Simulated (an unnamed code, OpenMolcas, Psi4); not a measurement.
# How long does CCSD(T) take for AlSiH5O2?

AlSiH5O2 has 9 atoms, and is taken here with a charge of +1 and with spin multiplicity 2. A run at the CCSD(T)/cc-pVDZ level (89 basis functions) finished in 1.8 min in the unnamed code, on 1 thread of an Arm Neoverse V1.

Neighbour distances include: Si–O 1.62 to 1.64 Å, Al–O 1.68 Å, Si–H 1.48 to 1.49 Å, Al–H 1.58 Å. Single points, run with the unnamed code. Settings: cc-pVDZ (89 functions); unrestricted. Each run used 1 thread of an Arm Neoverse V1.

| Method | Energy (hartree) | Correlation energy (hartree) | Wall time | Notes |
| --- | --- | --- | --- | --- |
| BLYP | −685.09493 | – | 31 s |  |
| PBE | −684.66634 | – | 26 s |  |
| r²SCAN | −684.99476 | – | 73 s |  |
| HF | −683.24024 | – | 19 s |  |
| B3LYP | −685.15784 | – | 38 s |  |
| HSE06 | −684.68894 | – | 38 s |  |
| PBE0 | −684.70711 | – | 26 s |  |
| PBE-QIDH | −684.44849 | – | 57 s | 12 frozen orbitals |
| MP2 | −683.72915 | −0.48891 | 18 s | 12 frozen orbitals |
| RPA@PBE | −684.08299 | −0.91378 | 38 s | 12 frozen orbitals |
| CCSD(T) | −683.80864 | −0.56841 | 1.8 min | 12 frozen orbitals |

No ratio to PBE is drawn for the higher levels, because of different settings or searches for a lower state. MP2 gives 86 % of the correlation energy of CCSD(T). The T1 diagnostic reaches 0.081, so coupled cluster is less dependable here than usual.

The geometry is the same as above. Single points, computed with Psi4 1.11. Settings: cc-pVDZ (89 functions); unrestricted.

| Method | Energy (hartree) | Correlation energy (hartree) | Hardware | Notes |
| --- | --- | --- | --- | --- |
| SVWN5 | −681.80078 | – | 1 thread, Intel Xeon 6975P-C (Granite Rapids) |  |
| M06-L | −685.10641 | – | 1 thread, Intel Xeon 6975P-C (Granite Rapids) |  |
| HF | −683.23185 | – | 1 thread, AMD EPYC 9R45 (Zen 5) |  |
| ωB97M-V | −685.00813 | – | 1 thread, Intel Xeon 6975P-C (Granite Rapids) |  |
| DSD-PBEP86 | −684.24578 | – | 1 thread, Intel Xeon 6975P-C (Granite Rapids) | 12 frozen orbitals; density fitting for correlation |
| MP2 | −683.75151 | −0.51965 | 1 thread, AMD EPYC 9R45 (Zen 5) | 12 frozen orbitals |
| MP3 | −683.76801 | −0.53615 | 1 thread, Intel Xeon 6975P-C (Granite Rapids) | 12 frozen orbitals |
| CCSD(T) | −683.80940 | −0.57755 | 1 thread, Intel Xeon Platinum 8259CL (Cascade Lake) | 12 frozen orbitals |

MP2 gives 90 % of the correlation energy of CCSD(T). The T1 diagnostic reaches 0.096, so coupled cluster is less dependable here than usual.

The geometry is the same as above. Single points, run with OpenMolcas 26.06. Settings: cc-pVDZ (89 functions). Each one ran with 1 thread of an AMD EPYC 7R43 (Zen 3).

| Method | Energy (hartree) | Notes |
| --- | --- | --- |
| PBE | −684.66634 | unrestricted |
| r²SCAN | −684.99478 | unrestricted |
| HF | −683.23185 | unrestricted |
| PBE0 | −684.70711 | unrestricted |
| CCSD(T) | −683.80983 | 12 frozen orbitals; restricted open-shell |

The CCSD(T) (unnamed code) run was launched with `dft run job.yaml --threads 1 --pin off --max-ram 3480MiB --events-out events.jsonl --progress --plain --runs-dir runs`.

Times are wall-clock times, each measured once on a shared host, where other jobs can slow it. The times of the unnamed code are those of a development build of December 2026. Unless noted, its times include a search for a lower state from other starts. Results belong to these settings; their convergence is not shown here.
